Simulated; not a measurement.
# Timings for Zn36CH4O37: PBE, HSE06 and more

The system is a slab of composition Zn36CH4O37. A run at the HSE06-D3(BJ) level (78 atoms, 1×1×1 k mesh) took 8.3 min, on 8 threads of an Arm Neoverse N1. Every run below took under ten minutes.

Cell: 78 atoms, edges of 9.750, 10.414 and 22.067 Å, angles of 90°. Single points, run with an electronic-structure code. Settings: a 1×1×1 k mesh; no spin polarisation.

| Method | Basis | Gap (eV) | Largest force (eV/Å) | Wall time | Hardware | Notes |
| --- | --- | --- | --- | --- | --- | --- |
| PBE | PAW, 420 eV | 0.72 | 1.569 | 28 s | 8 threads, Arm Neoverse N1 | also forces |
| RPBE | PAW, 420 eV | 0.78 | 1.378 | 28 s | 8 threads, Arm Neoverse N1 | also forces |
| r²SCAN | PAW, 500 eV | 1.07 | 1.902 | 93 s | 8 threads, Arm Neoverse N1 | also forces |
| HSE06-D3(BJ) | PAW, 420 eV | 2.22 | – | 8.3 min | 8 threads, Arm Neoverse N1 |  |
| HSE06-D3(BJ) | PAW, 420 eV | 2.22 | – | 13 s | 1 × NVIDIA H100 + 4 threads, AMD EPYC 7R13 (Zen 3) |  |

No ratio to PBE is drawn for r²SCAN, HSE06-D3(BJ) (CPU) or HSE06-D3(BJ) (GPU), since the runs differ in hardware or settings. The gap is 1.50 eV wider with HSE06-D3(BJ) (CPU) than with PBE. The forces show that the atoms are well away from equilibrium.

The HSE06-D3(BJ) (CPU) run was launched with `dft run input.yaml --threads 8 --pin off --max-ram 15360MiB --backend cpu --events-out ev --progress --plain --runs-dir out`.

Each time is the wall time of a single run on a shared host, where other jobs can slow it. Other jobs may have used the GPU too. The times of the program are those of a development build of December 2026. Gaps lie between the cell's highest filled and lowest empty level on the k mesh. The results hold for the settings shown, and need not be converged.
